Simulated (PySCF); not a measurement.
What CAM-B3LYP and PBE0 cost for C3H5AlCl3N

C3H5AlCl3N (SMILES CC#[N+][AlH2-][C](Cl)(Cl)Cl) has 13 atoms, and is taken here as neutral and with spin multiplicity 1. An NMR calculation at the PBE0/pcSseg-1 level (189 basis functions) finished in 51 s in PySCF, on 1 thread of an Arm Neoverse N1. Every run below took under five minutes.

Neighbour distances include: C–Cl 1.78 to 1.80 Å, Al–N 2.02 Å, Al–C 2.04 Å, C–N 1.15 Å. TDDFT calculation with polarisability, run with PySCF 2.14.0 (with in-house routines). Settings: def2-SVPD (225 functions); density fitting; continuum solvent, acetonitrile. CAM-B3LYP (6 singlets) took 94 s on 1 thread of an Arm Neoverse N1. Result: lowest singlet excitation 5.61 eV, HOMO–LUMO gap 9.28 eV.

The geometry is the same as above. NMR calculation, computed with PySCF 2.14.0 (with in-house routines). Settings: pcSseg-1 (189 functions); density fitting; continuum solvent, chloroform. PBE0 took 51 s on 1 thread of an Arm Neoverse N1. Result: mean C shielding 97.6 ppm, mean H shielding 28.20 ppm, HOMO–LUMO gap 6.70 eV.

Times are wall-clock times, each measured once on a host shared with other jobs, which makes it rough. Results belong to these settings; their convergence is not shown here.
